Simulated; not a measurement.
What HF and r²SCAN cost for CHGaSi

CHGaSi (SMILES [C-]#[Si][GaH]) has 4 atoms, and is taken here with a charge of −1 and with spin multiplicity 2. A run at the r²SCAN-D4/def2-SVPD level (90 basis functions) finished in 17 s, on 1 thread of an Intel Xeon at 2.5 GHz (Skylake/Cascade Lake).

Neighbour distances: Ga–Si 2.39 Å, Si–C 1.69 Å, Ga–H 1.79 Å. Single points, run with an electronic-structure code. Settings: unrestricted. Each run used 1 thread of an Intel Xeon at 2.5 GHz (Skylake/Cascade Lake).

Method     Basis                     Energy (hartree)  Wall time  Notes
r²SCAN-D4  def2-SVPD (90 functions)  −2252.47800       17 s       no search from other starts
HF         STO-3G (33 functions)     −2224.26548       38 s

No ratio is drawn from the two times, since the runs differ in settings. ⟨S²⟩ of the unrestricted determinant reaches 3.09, against 0.75 for a pure spin state. A busy host probably lengthened the run of HF/STO-3G.

The r²SCAN-D4/def2-SVPD run was launched with:
    dft run input.yaml --threads 1 --pin off --max-ram 2610MiB --events-out events.jsonl --progress --plain --runs-dir runs

Each time is the wall time of a single run on a shared host, where other jobs can slow it. The program was a development build of December 2026, and later builds may differ in speed. Unless noted, its times include a search for a lower state from other starts. Results belong to these settings; their convergence is not shown here.
